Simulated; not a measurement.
# How long does CCSD(T) take for C2H8AlFO?

C2H8AlFO has 13 atoms, and is taken here as neutral and with spin multiplicity 1. A run at the CCSD(T)/def2-TZVPP level (278 basis functions) needed 2.7 min, on 8 threads of an Arm Neoverse V1. Every run below took under five minutes.

Neighbour distances include: Al–F 1.67 Å, Al–O 1.86 Å, Al–C 1.94 to 2.11 Å, Al–H 1.80 Å. The geometry comes from a search for a transition state. Single points, computed with an electronic-structure code. Each one ran with 8 threads of an Arm Neoverse V1.

| Method | Basis | Energy (hartree) | Correlation energy (hartree) | HOMO–LUMO gap (eV) | Wall time | Notes |
| --- | --- | --- | --- | --- | --- | --- |
| BLYP-D4 | def2-TZVPP (278 functions) | −498.68949 | – | – | 1.4 s |  |
| PBE-D4 | def2-TZVPP (278 functions) | −498.32014 | – | – | 1.4 s |  |
| B97M-V | def2-TZVPP (278 functions) | −498.62548 | – | – | 6.0 s |  |
| r²SCAN-D4 | def2-TZVPP (278 functions) | −498.59452 | – | – | 3.0 s |  |
| HF | STO-3G (37 functions) | −490.38241 | – | – | 0.10 s |  |
| B3LYP-D4 | def2-TZVPP (278 functions) | −498.78877 | – | – | 1.8 s |  |
| PBE0-D4 | def2-TZVPP (278 functions) | −498.35688 | – | 8.23 | 2.1 s |  |
| ωB97M-V | def2-TZVPP (278 functions) | −498.62215 | – | – | 6.0 s |  |
| B2PLYP | def2-TZVPP (278 functions) | −498.44580 | – | – | 3.8 s | 9 frozen orbitals |
| MP2 | def2-QZVPP (538 functions) | −497.87923 | −1.04870 | – | 43 s | 9 frozen orbitals |
| RPA@PBE | def2-TZVPP (278 functions) | −498.31352 | −1.55948 | – | 3.9 s | 9 frozen orbitals |
| CCSD(T) | def2-TZVPP (278 functions) | −497.85318 | −1.04275 | – | 2.7 min | 9 frozen orbitals |

At the same numerical settings on the same kind of machine, B2PLYP/def2-TZVPP took about 2.8 times as long as PBE-D4/def2-TZVPP, RPA@PBE/def2-TZVPP about 2.9 times and CCSD(T)/def2-TZVPP about 120 times. No ratio to PBE-D4/def2-TZVPP is drawn for MP2/def2-QZVPP, since the runs differ in settings.

The CCSD(T)/def2-TZVPP run was launched with `dft run in.yaml --threads 8 --pin off --events-out ev --progress --plain --max-ram 19148MiB`.

Times are wall-clock times, each measured once on a shared host, where other jobs can slow it. The program was a development build of December 2026, and later builds may differ in speed. Unless noted, its times include a search for a lower state from other starts. The results hold for the settings shown, and need not be converged.
